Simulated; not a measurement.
# The cost of calculations on In7Sb6F3

In7Sb6F3 has 16 atoms, and is taken here with a charge of −1 and with spin multiplicity 2. A run at the B3LYP-D4/def2-TZVP level (743 basis functions) took 19 s, on one NVIDIA H100 GPU and 2 threads of an AMD EPYC 7R13 (Zen 3), building on an earlier run. Every run below took under a minute.

Neighbour distances include: Sb–Sb 2.74 to 2.91 Å, In–Sb 2.78 to 3.45 Å, In–In 3.04 to 3.52 Å, Sb–F 2.17 Å. Single points, run with an electronic-structure code. Settings: def2-TZVP (743 functions); unrestricted; no search from other starts; density fitting; core potential. Each run used one NVIDIA H100 GPU and 2 threads of an AMD EPYC 7R13 (Zen 3).
- PBE-D4 (started from an earlier run): 13 s; energy −3072.71377 hartree
- B3LYP-D4 (started from an earlier run): 19 s; energy −3073.91473 hartree
- PBE0-D4: 22 s; energy −3072.70368 hartree

No ratio to PBE-D4 is drawn for B3LYP-D4 or PBE0-D4, because of different settings or a start from an earlier run.

The B3LYP-D4 run was launched with `dft run in.yaml --threads 2 --pin off --events-out ev --progress --plain --max-ram 32768MiB --backend cuda --devices 0, --max-vram 18GiB`.

Times are wall-clock times, each measured once on a host shared with other jobs, which makes it rough. Other jobs may have used the GPU too. The times of the program are those of a development build of December 2026. The results hold for the settings shown, and need not be converged.
